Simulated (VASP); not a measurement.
# The cost of calculations on FeO

The system is a crystal of composition FeO. A run at the r²SCAN level (4 atoms, 9×9×5 k mesh) needed 7.8 min in VASP, with 1 MPI rank on an AMD EPYC (Zen 5). Every run below took under ten minutes.

Cell: 4 atoms, space group P4_2/mmc, edges of 3.046, 3.046 and 5.464 Å, angles of 90°, 12.67 Å³ per atom. Single points with forces, stress and populations, computed with VASP 6.6.1. Settings: a 9×9×5 k mesh; spin-polarised. Each one ran with 1 MPI rank on an AMD EPYC (Zen 5).
- LDA (plane waves to 600 eV with PAW (Fe, O)): 1.7 min; no gap, pressure −27.0 GPa, net moment 6.30 μB
- PBEsol (plane waves to 600 eV with PAW (Fe, O)): 1.7 min; no gap, pressure −16.0 GPa, net moment 7.38 μB
- r²SCAN (plane waves to 660 eV with PAW (Fe, O)): 7.8 min; no gap, pressure −9.7 GPa, net moment 8.00 μB

No ratio to LDA is drawn for r²SCAN, since the runs differ in settings. The time of r²SCAN includes a first step with PBE, which took 2.1 min.

Each step of the r²SCAN run was launched with `mpirun -np 1 vasp_std > vasp.out`.

Times are wall-clock times, each measured once on a host shared with other jobs, which makes it rough. Results belong to these settings; their convergence is not shown here.
